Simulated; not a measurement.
# The cost of calculations on Al13Si3C3N13

The system is a periodic cell of composition Al13Si3C3N13. A run at the HSE06 level (192 atoms, 1×1×1 k mesh) took 86 s, on one NVIDIA GB300 GPU and 8 threads of an Arm Neoverse V2. Every run below took under five minutes.

Cell: 192 atoms, space group P1, edges of 12.467, 16.213 and 9.978 Å, angles of 90°, 10.50 Å³ per atom. Single points with forces, populations and analysis of states, computed with an electronic-structure code. Settings: a 1×1×1 k mesh; no spin polarisation. Hardware for each run: one NVIDIA GB300 GPU and 8 threads of an Arm Neoverse V2.
- r²SCAN (plane waves to 500 eV with PAW): 9.5 s; gap 2.26 eV, largest force 0.183 eV/Å
- HSE06 (plane waves to 420 eV with PAW): 86 s; gap 2.93 eV, largest force 0.198 eV/Å

No ratio is drawn from the two times, since the runs differ in settings.

The HSE06 run was launched with `dft run in.yaml --threads 8 --pin off --max-ram 118750MiB --runs-dir r --events-out ev --progress --plain --backend cuda --devices 0,`.

Each time is the wall time of a single run on a host shared with other jobs, which makes it rough. Other jobs may have used the GPU too. The times of the program are those of a development build of December 2026. Gaps are read on the k mesh, which can miss the band edges. Results belong to these settings; their convergence is not shown here.
